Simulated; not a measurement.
# CH2BClF2: results and run times by method

CH2BClF2 (SMILES F.FC=BCl) has 7 atoms, and is taken here as neutral and with spin multiplicity 1. A run at the r²SCAN-D4/def2-SVP level (84 basis functions) needed 0.96 s, on 1 thread of an Intel Xeon 6975P-C (Granite Rapids).

Neighbour distances include: B–Cl 1.62 Å, C–F 1.39 Å, B–C 1.40 Å, F–H 0.94 Å. No bond of normal length joins CHBClF and HF, which come within 1.79 Å. Single points, run with an electronic-structure code. Each one ran with 1 thread of an Intel Xeon 6975P-C (Granite Rapids).
- r²SCAN-D4 (def2-SVP, 84 functions; no search from other starts): 0.96 s; energy −723.48834 hartree
- HF (STO-3G, 31 functions): 0.12 s; energy −713.47331 hartree

No cost ratio is given, since the runs differ in settings.

The r²SCAN-D4/def2-SVP run was launched with `dft run input.yaml --threads 1 --pin off --max-ram 2610MiB --events-out events.jsonl --progress --plain --runs-dir runs`.

Times are wall-clock times, each measured once on a shared host, where other jobs can slow it. The times of the program are those of a development build of December 2026. Unless noted, its times include a search for a lower state from other starts. The results hold for the settings shown, and need not be converged.
